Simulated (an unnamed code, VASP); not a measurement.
# How long does HSE06 take for AlN?

The system is a periodic cell of composition AlN. A run at the HSE06 level (32 atoms, 1×1×1 shifted k mesh) took 17 s in the unnamed code, on 8 threads of an Intel Xeon at 2.5 GHz (Skylake/Cascade Lake).

Cell: 32 atoms, space group P6_3mc, edges of 6.260, 6.260 and 10.035 Å, angles of 90°, 90° and 120°, 10.64 Å³ per atom. Single points, run with the unnamed code. Settings: no spin polarisation.

| Method | Basis | k mesh | Gap (eV) | Pressure (GPa) | Largest force (eV/Å) | Wall time | Hardware | Notes |
| --- | --- | --- | --- | --- | --- | --- | --- | --- |
| LDA | PAW (an earlier set), 420 eV | 1×1×1 shifted | 5.63 | −8.5 | 0.234 | 1.6 s | 8 threads, Intel Xeon at 2.5 GHz (Skylake/Cascade Lake) | also forces and stress |
| PBE | PAW (an earlier set), 420 eV | 1×1×1 shifted | 5.76 | – | – | 2.6 s | 8 threads, Intel Xeon at 2.5 GHz (Skylake/Cascade Lake) |  |
| r²SCAN | PAW (an earlier set), 500 eV | 1×1×1 shifted | 6.41 | −5.0 | 0.243 | 4.3 s | 8 threads, Intel Xeon at 2.5 GHz (Skylake/Cascade Lake) | also forces and stress |
| HSE06 | PAW (an earlier set), 420 eV | 1×1×1 shifted | 7.12 | −5.7 | 0.250 | 17 s | 8 threads, Intel Xeon at 2.5 GHz (Skylake/Cascade Lake) | also forces and stress |
| HSE06 | PAW (an earlier set), 420 eV | 1×1×1 shifted | 7.12 | −5.7 | 0.250 | 30 s | 1 × NVIDIA H100 + 2 threads, AMD EPYC 7R13 (Zen 3) | also forces and stress |
| PBE0 | PAW (an earlier set), 420 eV | 1×1×1 | 6.10 | −4.2 | 0.337 | 8.5 s | 8 threads, Intel Xeon at 2.7 GHz | also forces and stress |

At the same numerical settings on the same kind of machine, HSE06 (CPU) took about 11 times as long as LDA. No ratio to LDA is drawn for r²SCAN, HSE06 (GPU) or PBE0, since the runs differ in hardware or settings. The gap is 1.36 eV wider with HSE06 (CPU) than with PBE.

The cell is the same as above. Single points with forces and stress, computed with VASP 6.6.1. Settings: no spin polarisation.

| Method | Basis | k mesh | Gap (eV) | Pressure (GPa) | Largest force (eV/Å) | Hardware | Notes |
| --- | --- | --- | --- | --- | --- | --- | --- |
| PBE | PAW (Al, N), 520 eV | 1×1×1 shifted | 5.76 | −0.6 | 0.109 | 1 MPI rank, Intel Xeon Platinum 8259CL (Cascade Lake) | also fields on a grid |
| r²SCAN | PAW (Al, N), 770 eV | 1×1×1 shifted | 6.40 | −5.3 | 0.247 | 1 MPI rank, AMD EPYC (Zen 5) | symmetry off |
| PBE0 | PAW (Al, N), 520 eV | 1×1×1 | 6.15 | −4.6 | 0.329 | 1 × NVIDIA H100 + 1 MPI rank, AMD EPYC 7R13 (Zen 3) | PRECFOCK = Fast |

Starting cell: 32 atoms, space group P1, edges of 6.213, 6.213 and 9.957 Å, angles of 90°, 90° and 120°, 10.40 Å³ per atom. Relaxation of the atoms, run with the unnamed code. Settings: plane waves to 500 eV with PAW; a 2×2×2 k mesh; no spin polarisation. r²SCAN took 21 s on 8 threads of an Arm Neoverse V2. Result: gap 4.87 eV.

The HSE06 (CPU) run was launched with `dft run input.yaml --threads 8 --pin off --max-ram 19783MiB --backend cpu --events-out ev --progress --plain --runs-dir out`.

Each time is the wall time of a single run on a host shared with other jobs, which makes it rough. Other jobs may have used the GPU too. The unnamed code was a development build of December 2026, and later builds may differ in speed. Gaps are read on the k mesh, which can miss the band edges. The 1×1×1 mesh is coarse, and a denser one would cost more. The results hold for the settings shown, and need not be converged.
